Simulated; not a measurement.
# C3H10AlB at 8 levels of theory: results, times and hardware

C3H10AlB (SMILES CC[BH][AlH][CH3]) has 15 atoms, and is taken here as neutral and with spin multiplicity 1. A run at the CCSD(T)/def2-TZVPP level (306 basis functions) took 19 min, on 4 threads of an Arm Neoverse V1.

Neighbour distances include: Al–C 1.96 Å, Al–B 2.13 Å, C–C 1.54 Å, B–C 1.57 Å. Single points, run with an electronic-structure code. Hardware for each run: 4 threads of an Arm Neoverse V1.

| Method | Basis | Energy (hartree) | Correlation energy (hartree) | HOMO–LUMO gap (eV) | Dipole (D) | Wall time | Notes |
| --- | --- | --- | --- | --- | --- | --- | --- |
| PBE-D4 | def2-TZVPP (306 functions) | −387.28047 | – | 3.00 | 1.26 | 3.5 s | also forces |
| r²SCAN-D4 | def2-TZVPP (306 functions) | −387.51108 | – | 3.53 | 1.23 | 7.0 s | also forces |
| B3LYP-D4 | def2-TZVPP (306 functions) | −387.69222 | – | 4.76 | 1.15 | 7.5 s | also forces |
| PBE0-D4 | def2-TZVPP (306 functions) | −387.33801 | – | 5.11 | – | 4.1 s |  |
| ωB97X-V | def2-TZVPP (306 functions) | −387.55736 | – | 9.58 | – | 12 s |  |
| B2PLYP | def2-TZVPP (306 functions) | −387.36872 | – | – | – | 8.5 s | 9 frozen orbitals |
| MP2 | def2-QZVPP (598 functions) | −386.82163 | −0.75588 | – | – | 42 s | 9 frozen orbitals |
| CCSD(T) | def2-TZVPP (306 functions) | −386.85762 | −0.80584 | – | – | 19 min | 9 frozen orbitals |

With matching settings and hardware, r²SCAN-D4/def2-TZVPP took about 2.0 times as long as PBE-D4/def2-TZVPP, and B3LYP-D4/def2-TZVPP about 2.1 times. No ratio to PBE-D4/def2-TZVPP is drawn for the other higher levels, since the runs differ in settings.

The CCSD(T)/def2-TZVPP run was launched with `dft run in.yaml --threads 4 --pin off --events-out ev --progress --plain --max-ram 10444MiB`.

Times are wall-clock times, each measured once on a host shared with other jobs, which makes it rough. The program was a development build of December 2026, and later builds may differ in speed. Unless noted, its times include a search for a lower state from other starts. Results belong to these settings; their convergence is not shown here.
